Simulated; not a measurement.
# Na10SrSn12: results and run times by method

The system is a periodic cell of composition Na10SrSn12. A run at the PBE0 level (23 atoms, 4×4×4 k mesh) needed 6.2 min, on 6 threads of an AMD EPYC 9R45 (Zen 5). Every run below took under ten minutes.

Cell: 23 atoms, space group I-43m, edges of 9.754 Å, angles of 109.5°, 31.06 Å³ per atom. Single points with forces, stress, DOS, Bader charges, populations and fields on a grid, computed with an electronic-structure code. Settings: a 4×4×4 k mesh; no spin polarisation. Hardware for each run: 6 threads of an AMD EPYC 9R45 (Zen 5).
- r²SCAN (plane waves to 500 eV with PAW (an earlier set); also bands on a path): 1.9 min; gap 0.97 eV, pressure 0.0 GPa, largest force 0.003 eV/Å
- PBE0 (plane waves to 420 eV with PAW (an earlier set)): 6.2 min; gap 1.60 eV, pressure −0.1 GPa, largest force 0.074 eV/Å

No cost ratio is given, since the runs differ in settings.

Starting cell: 23 atoms, space group I-43m, edges of 9.715 Å, angles of 109.5°, 30.69 Å³ per atom. Relaxation of cell and atoms, run with an electronic-structure code. Settings: plane waves to 500 eV with PAW (an earlier set); a 4×4×4 k mesh; no spin polarisation. r²SCAN took 60 s on 6 threads of an AMD EPYC 9R45 (Zen 5). Result: relaxed volume 31.06 Å³/atom, gap 0.97 eV.

The PBE0 run was launched with `dft run input.yaml --threads 6 --pin off --max-ram 14336MiB --backend cpu --events-out ev --progress --plain --runs-dir out`.

Times are wall-clock times, each measured once on a host shared with other jobs, which makes it rough. The times of the program are those of a development build of December 2026. Gaps are read on the k mesh, which can miss the band edges. The results hold for the settings shown, and need not be converged.
